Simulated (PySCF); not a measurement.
# C3H14Si3: results and run times by method

C3H14Si3 (SMILES [SiH3]CC([SiH3])C[SiH3]) has 20 atoms, and is taken here as neutral and with spin multiplicity 1. An NMR calculation at the PBE0/pcSseg-1 level (193 basis functions) needed 25 s in PySCF, on 1 thread of an Arm Neoverse V2.

Neighbour distances: Si–C 1.89 to 1.90 Å, C–C 1.54 Å, Si–H 1.49 to 1.50 Å, C–H 1.10 to 1.11 Å. NMR calculations, computed with PySCF 2.14.0 (with in-house routines). Settings: pcSseg-1 (193 functions); density fitting. Hardware for each run: 1 thread of an Arm Neoverse V2.

| Method | Mean C shielding (ppm) | Mean H shielding (ppm) | HOMO–LUMO gap (eV) | Wall time | Notes |
| --- | --- | --- | --- | --- | --- |
| KT2 | 167.3 | 28.19 | 6.03 | 34 s |  |
| PBE0 | 172.0 | 28.36 | 8.11 | 25 s | continuum solvent, water |

No ratio is drawn from the two times, since the runs differ in settings.

Times are wall-clock times, each measured once on a shared host, where other jobs can slow it. The results hold for the settings shown, and need not be converged.
